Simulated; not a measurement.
# What LDA and B2PLYP cost for C4N

C4N (SMILES [C]C#CC#N) has 5 atoms, and is taken here as neutral and with spin multiplicity 2. A geometry optimisation at the B2PLYP/def2-TZVPP level (155 basis functions) finished in 1.9 min, on 4 threads of an Intel Xeon at 2.5 GHz (Skylake/Cascade Lake).

Neighbour distances at the start: C–N 1.19 Å, C–C 1.28 to 1.34 Å. Geometry optimisations, run with an electronic-structure code. Settings: unrestricted.

| Method | Basis | Energy (hartree) | Dipole (D) | Wall time | Hardware | Notes |
| --- | --- | --- | --- | --- | --- | --- |
| LDA | def2-SVP (70 functions) | −204.92032 | 0.71 | 7.0 s | 2 threads, AMD EPYC 7R13 (Zen 3) |  |
| r²SCAN-D4 | def2-TZVPP (155 functions) | −206.88466 | 0.54 | 45 s | 4 threads, Intel Xeon Platinum 8375C (Ice Lake) |  |
| HF | 6-31G* (75 functions) | −205.71898 | 0.68 | 21 s | 2 threads, AMD EPYC 7R13 (Zen 3) |  |
| B3LYP-D4 | def2-TZVPP (155 functions) | −207.01213 | 0.35 | 28 s | 4 threads, Intel Xeon Platinum 8375C (Ice Lake) |  |
| PBE0-D4 | def2-TZVPP (155 functions) | −206.74619 | 0.33 | 37 s | 2 threads, AMD EPYC 7R13 (Zen 3) |  |
| B2PLYP | def2-TZVPP (155 functions) | −206.83467 | – | 1.9 min | 4 threads, Intel Xeon at 2.5 GHz (Skylake/Cascade Lake) | 5 frozen orbitals |

No ratio to LDA/def2-SVP is drawn for the higher levels, since the runs differ in hardware or settings. ⟨S²⟩ of the unrestricted determinant reaches 1.93, against 0.75 for a pure spin state.

The B2PLYP/def2-TZVPP run was launched with `dft run input.yaml --threads 4 --pin off --max-ram 10240MiB --backend cpu --events-out ev --progress --plain --runs-dir out`.

Times are wall-clock times, each measured once on a shared host, where other jobs can slow it. The program was a development build of December 2026, and later builds may differ in speed. Unless noted, its times include a search for a lower state from other starts. Results belong to these settings; their convergence is not shown here.
